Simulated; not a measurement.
# The cost of calculations on GaAl6

GaAl6 has 7 atoms, and is taken here with a charge of +1 and with spin multiplicity 1. A run at the PBE0-D4/def2-TZVP level (270 basis functions) needed 16 s, on 4 threads of an Arm Neoverse V1.

Neighbour distances: Ga–Al 2.53 to 2.86 Å, Al–Al 2.58 to 2.92 Å. Single points, computed with an electronic-structure code. Settings: def2-TZVP (270 functions); no search from other starts. Each one ran with 4 threads of an Arm Neoverse V1.
- PBE-D4 (started from an earlier run): 6.5 s; energy −3378.23950 hartree, HOMO–LUMO gap 0.87 eV
- HF (started from an earlier run): 12 s; energy −3374.49930 hartree, HOMO–LUMO gap 5.66 eV
- PBE0-D4: 16 s; energy −3378.37805 hartree, HOMO–LUMO gap 2.07 eV

No ratio to PBE-D4 is drawn for PBE0-D4, since the runs differ in settings.

The PBE0-D4 run was launched with `dft run in.yaml --threads 4 --pin off --events-out ev --progress --plain --max-ram 4787MiB`.

Times are wall-clock times, each measured once on a host shared with other jobs, which makes it rough. The program was a development build of December 2026, and later builds may differ in speed. The results hold for the settings shown, and need not be converged.
